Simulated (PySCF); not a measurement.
# What PBE and B3LYP cost for C2H8BClS

C2H8BClS (SMILES C[S+](C)[BH2-]Cl) has 13 atoms, and is taken here as neutral and with spin multiplicity 1. An NMR calculation at the B3LYP/pcSseg-1 level (139 basis functions) needed 8.4 s in PySCF, on 1 thread of an Arm Neoverse V2. Every run below took under a minute.

Neighbour distances include: C–S 1.80 Å, B–Cl 1.85 Å, B–S 1.97 Å, C–H 1.10 Å. NMR calculations, computed with PySCF 2.14.0 (with in-house routines). Settings: pcSseg-1 (139 functions); density fitting.

| Method | Mean C shielding (ppm) | Mean H shielding (ppm) | HOMO–LUMO gap (eV) | Wall time | Hardware |
| --- | --- | --- | --- | --- | --- |
| BLYP | 152.7 | 28.97 | 5.43 | 13 s | 1 thread, Arm Neoverse V2 |
| PBE | 158.1 | 28.80 | 5.45 | 14 s | 1 thread, Arm Neoverse V2 |
| B3LYP | 157.4 | 29.01 | 7.31 | 8.4 s | 1 thread, Arm Neoverse V2 |
| PBE0 | 163.3 | 28.90 | 7.80 | 6.9 s | 1 thread, AMD EPYC 9R45 (Zen 5) |

With matching settings and hardware, B3LYP took about 0.62 times as long as PBE. A ratio under one can come from fewer iterations or a quieter host. No ratio to PBE is drawn for PBE0, since the runs differ in hardware.

Each time is the wall time of a single run on a shared host, where other jobs can slow it. The results hold for the settings shown, and need not be converged.
